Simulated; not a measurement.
# The cost of calculations on C3H8ClPPt

C3H8ClPPt has 14 atoms, and is taken here as neutral and with spin multiplicity 1. A run at the CCSD(T)/def2-SVP level (150 basis functions) took 89 s, on 4 threads of an Arm Neoverse N1, building on an earlier run. Every run below took under five minutes.

Neighbour distances include: Pt–Cl 2.38 Å, Pt–P 2.31 Å, Pt–C 2.15 to 2.19 Å, C–C 1.42 to 1.43 Å. Single points, run with an electronic-structure code. Settings: no search from other starts; core potential; started from an earlier run. Each run used 4 threads of an Arm Neoverse N1.

| Method | Basis | Energy (hartree) | Correlation energy (hartree) | HOMO–LUMO gap (eV) | Dipole (D) | Wall time | Notes |
| --- | --- | --- | --- | --- | --- | --- | --- |
| PBE-D4 | def2-TZVP (255 functions) | −1039.72739 | – | 3.57 | – | 6.0 s |  |
| revPBE-D4 | def2-TZVP (255 functions) | −1040.12040 | – | 3.59 | – | 6.0 s |  |
| r²SCAN-D4 | def2-TZVP (255 functions) | −1040.10970 | – | 3.97 | 5.17 | 15 s | also forces |
| PBE0-D4 | def2-TZVP (255 functions) | −1039.75257 | – | 5.75 | – | 10 s |  |
| r²SCAN0-D4 | def2-TZVP (255 functions) | −1040.02016 | – | 6.01 | – | 16 s |  |
| MP2 | def2-TZVP (255 functions) | −1038.37688 | −1.34823 | – | – | 9.5 s | 13 frozen orbitals |
| RPA@PBE | def2-TZVP (255 functions) | −1038.97791 | −2.03631 | – | – | 18 s | 13 frozen orbitals |
| CCSD(T) | def2-SVP (150 functions) | −1037.76144 | −1.15602 | – | – | 89 s | 13 frozen orbitals |

No ratio to PBE-D4/def2-TZVP is drawn for the higher levels, because of different settings or a start from an earlier run.

The CCSD(T)/def2-SVP run was launched with `dft run in.yaml --threads 4 --pin off --events-out ev --progress --plain --max-ram 8704MiB`.

Each time is the wall time of a single run on a host shared with other jobs, which makes it rough. The times of the program are those of a development build of December 2026. Results belong to these settings; their convergence is not shown here.
